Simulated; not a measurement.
What PBE and B3LYP cost for GeSbH3O

GeSbH3O has 6 atoms, and is taken here as neutral and with spin multiplicity 1. A geometry optimisation at the B3LYP-D4/def2-mTZVP level (105 basis functions) needed 23 s, on 2 threads of an Arm Neoverse V2. Every run below took under a minute.

Neighbour distances at the start include: Ge–Sb 2.53 Å, Sb–O 1.93 Å, Ge–O 1.90 Å, Sb–H 1.73 Å. Geometry optimisations, run with an electronic-structure code. Settings: core potential.

Method    Basis                       Energy (hartree)  Dipole (D)  Wall time  Hardware                          Notes
PBE-D4    def2-SVP (87 functions)     −2393.54620       2.01        4.8 s      2 threads, AMD EPYC 9R45 (Zen 5)  unrestricted
B3LYP-D4  def2-mTZVP (105 functions)  −2394.43034       2.17        23 s       2 threads, Arm Neoverse V2

No ratio is drawn from the two times, since the runs differ in hardware and settings.

The B3LYP-D4/def2-mTZVP run was launched with:
    dft run input.yaml --threads 2 --pin off --max-ram 3072MiB --backend cpu --events-out ev --progress --plain --runs-dir out

Times are wall-clock times, each measured once on a shared host, where other jobs can slow it. The program was a development build of December 2026, and later builds may differ in speed. Unless noted, its times include a search for a lower state from other starts. Results belong to these settings; their convergence is not shown here.
